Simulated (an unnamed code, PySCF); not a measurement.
# How long does G₀W₀@PBE0 take for Si2H6?

The system is Si2H6 in a periodic box. A run at the G₀W₀@PBE0 level (8 atoms, 1×1×1 k mesh) finished in 11 s in PySCF, on 2 threads of an Arm Neoverse V1, building on an earlier run.

Cell: 8 atoms, edges of 14.709, 15.209 and 15.709 Å, angles of 90°. Single points, computed with the unnamed code. Settings: a 1×1×1 k mesh; no spin polarisation. Each one ran with one NVIDIA H100 GPU and 2 threads of an AMD EPYC 7R13 (Zen 3).

| Method | Basis | Gap (eV) | Largest force (eV/Å) | Notes |
| --- | --- | --- | --- | --- |
| LDA | PAW, 420 eV | 6.51 | 0.251 | also forces |
| PBE | PAW, 420 eV | 6.55 | 0.019 | also forces |
| r²SCAN | PAW, 500 eV | 7.15 | 0.185 | also forces |
| HSE06-D3(BJ) | PAW, 420 eV | 7.47 | – |  |

No ratio to PBE is drawn for r²SCAN or HSE06-D3(BJ), since the runs differ in settings. The gap is 0.92 eV wider with HSE06-D3(BJ) than with PBE.

Another structure of this composition: 8 atoms, edges of 12.000, 13.000 and 13.000 Å, angles of 90°. Single points, computed with PySCF 2.14.0. Settings: Gaussian basis def2-svp (all-electron); a 1×1×1 k mesh; no spin polarisation; integrals read from an earlier run. Hardware for each run: 2 threads of an Arm Neoverse V1.

| Method | Gap (eV) | Correlation energy (eV/atom) | Wall time | Notes |
| --- | --- | --- | --- | --- |
| RPA@PBE | – | −1.504 | 17 s | 10 frozen bands; time includes a second solve with a finite-size correction |
| G₀W₀@PBE0 | 12.67 | – | 11 s | 10 frozen bands |

No ratio is drawn from the two times, because of a start from an earlier run. The 12.67 eV of G₀W₀@PBE0 is a quasiparticle gap; its starting point has 8.94 eV.

The G₀W₀@PBE0 run was launched with `OMP_NUM_THREADS=2 python -u run.py > log`.

Times are wall-clock times, each measured once on a host shared with other jobs, which makes it rough. Gaps lie between the cell's highest filled and lowest empty level on the k mesh. The results hold for the settings shown, and need not be converged.
